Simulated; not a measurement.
# CH3AlBrF: results and run times by method

CH3AlBrF has 7 atoms, and is taken here as neutral and with spin multiplicity 1. A run at the CCSD(T)/def2-TZVPP level (194 basis functions) took 2.2 min, on 2 threads of an Arm Neoverse V1. Every run below took under five minutes.

Neighbour distances include: Al–Br 2.56 Å, C–Br 2.10 Å, Al–C 1.99 Å, C–F 1.34 Å. Single points, run with an electronic-structure code. Each run used 2 threads of an Arm Neoverse V1.

| Method | Basis | Energy (hartree) | Correlation energy (hartree) | HOMO–LUMO gap (eV) | Dipole (D) | Wall time | Notes |
| --- | --- | --- | --- | --- | --- | --- | --- |
| LDA | def2-TZVPP (194 functions) | −2950.76158 | – | 4.25 | – | 1.6 s |  |
| revPBE-D4 | def2-TZVPP (194 functions) | −2956.07918 | – | 4.41 | – | 2.8 s |  |
| B97M-V | def2-TZVPP (194 functions) | −2955.83046 | – | 5.03 | – | 14 s |  |
| r²SCAN-D4 | def2-TZVPP (194 functions) | −2956.27752 | – | 4.91 | 1.22 | 8.0 s | also forces |
| CAM-B3LYP-D4 | def2-TZVPP (194 functions) | −2956.47087 | – | 9.11 | – | 5.5 s |  |
| HSE06-D4 | def2-TZVPP (194 functions) | −2955.82135 | – | 5.92 | – | 4.9 s |  |
| PBE0-D4 | def2-TZVPP (194 functions) | −2955.82939 | – | 6.70 | – | 4.7 s |  |
| B2PLYP | def2-TZVPP (194 functions) | −2955.79107 | – | – | – | 8.0 s | 16 frozen orbitals |
| MP2 | def2-QZVPP (363 functions) | −2954.62306 | −1.13314 | – | – | 26 s | 16 frozen orbitals |
| RPA@PBE | def2-TZVPP (194 functions) | −2954.59983 | −1.23192 | – | – | 6.5 s | 16 frozen orbitals |
| CCSD(T) | def2-TZVPP (194 functions) | −2954.25690 | −0.82964 | – | – | 2.2 min | 16 frozen orbitals |

At the same numerical settings on the same kind of machine, B2PLYP/def2-TZVPP took about 5.0 times as long as LDA/def2-TZVPP, RPA@PBE/def2-TZVPP about 4.1 times and CCSD(T)/def2-TZVPP about 83 times. No ratio to LDA/def2-TZVPP is drawn for r²SCAN-D4/def2-TZVPP or MP2/def2-QZVPP, since the runs differ in settings.

The CCSD(T)/def2-TZVPP run was launched with `dft run in.yaml --threads 2 --pin off --events-out ev --progress --plain --max-ram 4352MiB`.

Each time is the wall time of a single run on a shared host, where other jobs can slow it. The program was a development build of December 2026, and later builds may differ in speed. Unless noted, its times include a search for a lower state from other starts. The results hold for the settings shown, and need not be converged.
